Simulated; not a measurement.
# How long does r²SCAN take for SiN2H3F?

SiN2H3F (SMILES [NH2+]=N[SiH]F) has 7 atoms, and is taken here with a charge of +1 and with spin multiplicity 2. A run at the r²SCAN-D4/def2-SVP level (75 basis functions) finished in 1.6 s, on 1 thread of an Intel Xeon 6975P-C (Granite Rapids).

Neighbour distances include: Si–F 1.58 Å, Si–N 1.65 Å, N–N 1.28 Å, Si–H 1.42 Å. Single points, run with an electronic-structure code. Settings: unrestricted. Each run used 1 thread of an Intel Xeon 6975P-C (Granite Rapids).

| Method | Basis | Energy (hartree) | Wall time | Notes |
| --- | --- | --- | --- | --- |
| r²SCAN-D4 | def2-SVP (75 functions) | −499.96533 | 1.6 s | no search from other starts |
| HF | STO-3G (27 functions) | −492.59997 | 0.16 s |  |

No ratio is drawn from the two times, since the runs differ in settings.

The r²SCAN-D4/def2-SVP run was launched with `dft run input.yaml --threads 1 --pin off --max-ram 2610MiB --events-out events.jsonl --progress --plain --runs-dir runs`.

Each time is the wall time of a single run on a host shared with other jobs, which makes it rough. The times of the program are those of a development build of December 2026. Unless noted, its times include a search for a lower state from other starts. The results hold for the settings shown, and need not be converged.
